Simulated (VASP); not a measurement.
The cost of calculations on Na8Br6Cl2

The system is an interface cell of composition Na8Br6Cl2. A run at the HSE06 level (16 atoms, 4×4×1 k mesh) took 28 min in VASP, on one NVIDIA H100 GPU and 4 MPI ranks on an AMD EPYC 7R13 (Zen 3).

Cell: 16 atoms, edges of 3.960, 3.960 and 23.840 Å, angles of 90°. Single points with forces and stress, run with VASP 6.6.1. Settings: no spin polarisation.

Method  Basis                        k mesh  Gap (eV)  Largest force (eV/Å)  Wall time  Hardware                                              Notes
PBEsol  PAW (Br, Cl, Na_pv), 400 eV  6×6×1   4.38      0.004                 3.5 min    1 MPI rank, Intel Xeon                                also fields on a grid
r²SCAN  PAW (Br, Cl, Na_pv), 440 eV  4×4×1   5.37      0.037                 9.7 min    1 MPI rank, Intel Xeon
HSE06   PAW (Br, Cl, Na_pv), 400 eV  4×4×1   5.79      0.009                 28 min     1 × NVIDIA H100 + 4 MPI ranks, AMD EPYC 7R13 (Zen 3)  PRECFOCK = Fast; also fields on a grid

No ratio to PBEsol is drawn for r²SCAN or HSE06, since the runs differ in hardware or settings. The times of r²SCAN and HSE06 include a first step with PBE, which took 2.4 min and 55 s. A busy host probably lengthened the run of HSE06.

Each step of the HSE06 run was launched with:
    mpirun -np 4 vasp_std > vasp.out

Each time is the wall time of a single run on a host shared with other jobs, which makes it rough. Other jobs may have used the GPU too. Gaps lie between the cell's highest filled and lowest empty level on the k mesh. The results hold for the settings shown, and need not be converged.
